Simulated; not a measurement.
# How long does r²SCAN take for CuZn2GaSe4?

The system is a crystal of composition CuZn2GaSe4. A run at the r²SCAN level (8 atoms, 9×9×8 k mesh) took 10 min, on 2 threads of an Arm Neoverse N1.

Cell: 8 atoms, space group R3m, edges of 4.079, 4.079 and 13.385 Å, angles of 81.2°, 81.2° and 60°, 23.73 Å³ per atom. Single points with forces, stress, Bader charges and fields on a grid, computed with an electronic-structure code. Settings: plane waves to 500 eV with PAW; a 9×9×8 k mesh; no spin polarisation. Hardware for each run: 2 threads of an Arm Neoverse N1.
- PBE: 7.5 min; no gap, pressure −0.4 GPa, largest force 0.292 eV/Å
- r²SCAN: 10 min; no gap, pressure −2.6 GPa, largest force 0.255 eV/Å

No ratio is drawn from the two times, since the runs differ in settings.

The r²SCAN run was launched with `dft run input.yaml --threads 2 --pin off --max-ram 4096MiB --backend cpu --events-out ev --progress --plain --runs-dir out`.

Times are wall-clock times, each measured once on a host shared with other jobs, which makes it rough. The times of the program are those of a development build of December 2026. The results hold for the settings shown, and need not be converged.
